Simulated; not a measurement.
# VH8O4F2: results and run times by method

VH8O4F2 has 15 atoms, and is taken here with a charge of +2 and with spin multiplicity 2. A run at the PBE0-D4/def2-TZVP level (279 basis functions) finished in 20 s, on 4 threads of an Intel Xeon 6975P-C (Granite Rapids). Every run below took under a minute.

Neighbour distances: V–F 1.76 to 1.77 Å, V–O 2.10 to 2.14 Å, O–H 0.97 Å. Single points, computed with an electronic-structure code. Settings: def2-TZVP (279 functions); unrestricted; no search from other starts. Each one ran with 4 threads of an Intel Xeon 6975P-C (Granite Rapids).
- PBE-D4 (started from an earlier run): 4.1 s; energy −1448.44469 hartree
- r²SCAN-D4 (started from an earlier run): 8.0 s; energy −1448.91617 hartree
- PBE0-D4: 20 s; energy −1448.42173 hartree

No ratio to PBE-D4 is drawn for r²SCAN-D4 or PBE0-D4, because of different settings or a start from an earlier run.

The PBE0-D4 run was launched with `dft run in.yaml --threads 4 --pin off --events-out ev --progress --plain --max-ram 8704MiB`.

Each time is the wall time of a single run on a host shared with other jobs, which makes it rough. The times of the program are those of a development build of December 2026. The results hold for the settings shown, and need not be converged.
